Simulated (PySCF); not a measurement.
# How long does PBE0 take for C5H4F4O2?

C5H4F4O2 (SMILES O=C1C(CF)OC1C(F)(F)F) has 15 atoms, and is taken here as neutral and with spin multiplicity 1. An NMR calculation at the PBE0/pcSseg-1 level (207 basis functions) took 82 s in PySCF, on 1 thread of an Arm Neoverse N1.

Neighbour distances: C–F 1.33 to 1.37 Å, C–O 1.19 to 1.44 Å, C–C 1.51 to 1.54 Å, C–H 1.10 to 1.11 Å. NMR calculations, computed with PySCF 2.14.0 (with in-house routines). Settings: density fitting. Each one ran with 1 thread of an Arm Neoverse N1.

| Method | Basis | Mean C shielding (ppm) | Mean H shielding (ppm) | HOMO–LUMO gap (eV) | Wall time | Notes |
| --- | --- | --- | --- | --- | --- | --- |
| PBE0 | pcSseg-1 (207 functions) | 61.6 | 26.19 | 6.61 | 82 s | also field gradients and fields on a grid |
| ωB97X-D | pcSseg-2 (452 functions) | 57.7 | 26.35 | 10.34 | 5.9 min |  |

No ratio is drawn from the two times, since the runs differ in settings.

Times are wall-clock times, each measured once on a host shared with other jobs, which makes it rough. Results belong to these settings; their convergence is not shown here.
